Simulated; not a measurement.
The cost of calculations on InSi47O95

The system is a supercell of composition InSi47O95. A run at the HSE06 level (143 atoms, 1×1×1 k mesh) finished in 7.0 min, on 8 threads of an Intel Xeon 6975P-C (Granite Rapids), building on an earlier run.

Cell: 143 atoms, edges of 11.362, 14.372 and 14.189 Å, angles of 90°, 90° and 108.4°, 15.37 Å³ per atom. Single points with forces, computed with an electronic-structure code. Settings: spin-polarised; total moment held. Each run used 8 threads of an Intel Xeon 6975P-C (Granite Rapids).

Method  Basis                         k mesh         Gap (eV)  Largest force (eV/Å)  Net moment (μB)  Wall time  Notes
PBE     PAW (an earlier set), 420 eV  2×2×2 shifted  0.87      0.034                 1.00             3.1 min    started from an earlier run; also populations, field gradients and analysis of states
r²SCAN  PAW (an earlier set), 500 eV  1×1×1          1.48      0.534                 1.00             47 s
HSE06   PAW (an earlier set), 420 eV  1×1×1          2.18      0.826                 1.00             7.0 min    started from an earlier run; also populations, field gradients and analysis of states

No ratio to PBE is drawn for r²SCAN or HSE06, since the runs differ in settings.

The HSE06 run was launched with:
    dft run input.yaml --threads 8 --pin off --max-ram 19783MiB --backend cpu --events-out ev --progress --plain --runs-dir out

Each time is the wall time of a single run on a host shared with other jobs, which makes it rough. The times of the program are those of a development build of December 2026. With spin, its times can include a search for a lower state. Gaps lie between the cell's highest filled and lowest empty level on the k mesh. Results belong to these settings; their convergence is not shown here.
